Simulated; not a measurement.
# Timings for CF6Si: r²SCAN and PBE0

CF6Si (SMILES FC(F)(F)[Si](F)(F)F) has 8 atoms, and is taken here as neutral and with spin multiplicity 3, which need not be its ground state. A run at the PBE0/def2-SVPD level (182 basis functions) took 59 s, on 2 threads of an AMD EPYC 9B14 (Zen 4).

Neighbour distances: Si–F 1.59 Å, Si–C 1.91 Å, C–F 1.33 Å. Single point, run with an electronic-structure code. Settings: def2-SVPD (182 functions); unrestricted. PBE0 took 59 s on 2 threads of an AMD EPYC 9B14 (Zen 4). Result: energy −925.25836 hartree.

Another geometry was used too. Neighbour distances: Si–F 1.57 Å, Si–C 1.93 Å, C–F 1.34 Å. Single point, computed with an electronic-structure code. Settings: def2-SVP (116 functions); unrestricted; no search from other starts. r²SCAN-D4 took 8.4 s on 2 threads of an AMD EPYC 9B14 (Zen 4). Result: energy −925.65279 hartree.

The PBE0/def2-SVPD run was launched with `dft run input.yaml --threads 2 --pin off --max-ram 5220MiB --events-out events.jsonl --progress --plain --runs-dir runs`.

Each time is the wall time of a single run on a shared host, where other jobs can slow it. The times of the program are those of a development build of December 2026. Unless noted, its times include a search for a lower state from other starts. Results belong to these settings; their convergence is not shown here.
